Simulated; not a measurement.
# What PBE0 and CCSD(T) cost for CH2CuGaSi

CH2CuGaSi has 6 atoms, and is taken here with a charge of +1 and with spin multiplicity 2. A run at the CCSD(T)/def2-SVP level (105 basis functions) finished in 70 s, on 2 threads of an Arm Neoverse V2.

Neighbour distances: Cu–Si 2.19 Å, Ga–C 2.21 Å, Si–C 1.79 Å, C–H 1.11 Å. Single points, computed with an electronic-structure code. Settings: unrestricted. Hardware for each run: 2 threads of an Arm Neoverse V2.

| Method | Basis | Energy (hartree) | Correlation energy (hartree) | Wall time | Notes |
| --- | --- | --- | --- | --- | --- |
| PBE0 | def2-TZVPD (200 functions) | −3893.25031 | – | 25 s | also forces |
| MP2 | def2-TZVPP (213 functions) | −3891.21297 | −1.29721 | 53 s | 20 frozen orbitals |
| CCSD(T) | def2-SVP (105 functions) | −3890.07731 | −0.78343 | 70 s | 20 frozen orbitals |

No ratio to PBE0/def2-TZVPD is drawn for MP2/def2-TZVPP or CCSD(T)/def2-SVP, since the runs differ in settings.

The CCSD(T)/def2-SVP run was launched with `dft run input.yaml --threads 2 --pin off --max-ram 4350MiB --events-out events.jsonl --progress --plain --runs-dir runs`.

Times are wall-clock times, each measured once on a host shared with other jobs, which makes it rough. The program was a development build of December 2026, and later builds may differ in speed. Unless noted, its times include a search for a lower state from other starts. The results hold for the settings shown, and need not be converged.
